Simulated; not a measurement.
# The cost of calculations on Ga31N32

The system is a supercell of composition Ga31N32 with a charge of −2 per cell. A run at the HSE06 level (63 atoms, 1×1×1 shifted k mesh) needed 2.7 min, on one NVIDIA GB300 GPU and 8 threads of an Arm Neoverse V2. Every run below took under five minutes.

Cell: 63 atoms, edges of 8.996 Å, angles of 90°, 11.56 Å³ per atom. Single point with forces, populations and analysis of states, computed with an electronic-structure code. Settings: plane waves to 420 eV with PAW; a 1×1×1 shifted k mesh; spin-polarised; symmetry off. HSE06 took 2.7 min on one NVIDIA GB300 GPU and 8 threads of an Arm Neoverse V2. Result: gap 0.41 eV, largest force 1.021 eV/Å, net moment 1.00 μB.

At one k point in this cell, the results of HSE06 may be off. The forces show that the atoms are well away from equilibrium.

Starting cell: 63 atoms, edges of 8.996 Å, angles of 90°, 11.56 Å³ per atom. Its atoms' positions may differ from those above. Relaxation of the atoms, computed with an electronic-structure code. Further output: populations. Settings: plane waves to 420 eV with PAW; a 1×1×1 shifted k mesh; spin-polarised; symmetry off. PBEsol took 9.2 s on one NVIDIA GB300 GPU and 8 threads of an Arm Neoverse V2. Result: no gap, net moment 1.00 μB.

The HSE06 run was launched with `dft run in.yaml --threads 8 --pin off --max-ram 118750MiB --runs-dir r --events-out ev --progress --plain --backend cuda --devices 0,`.

Times are wall-clock times, each measured once on a host shared with other jobs, which makes it rough. Other jobs may have used the GPU too. The program was a development build of December 2026, and later builds may differ in speed. With spin, its times can include a search for a lower state. Gaps lie between the cell's highest filled and lowest empty level on the k mesh. The 1×1×1 mesh is coarse, and a denser one would cost more. Results belong to these settings; their convergence is not shown here.
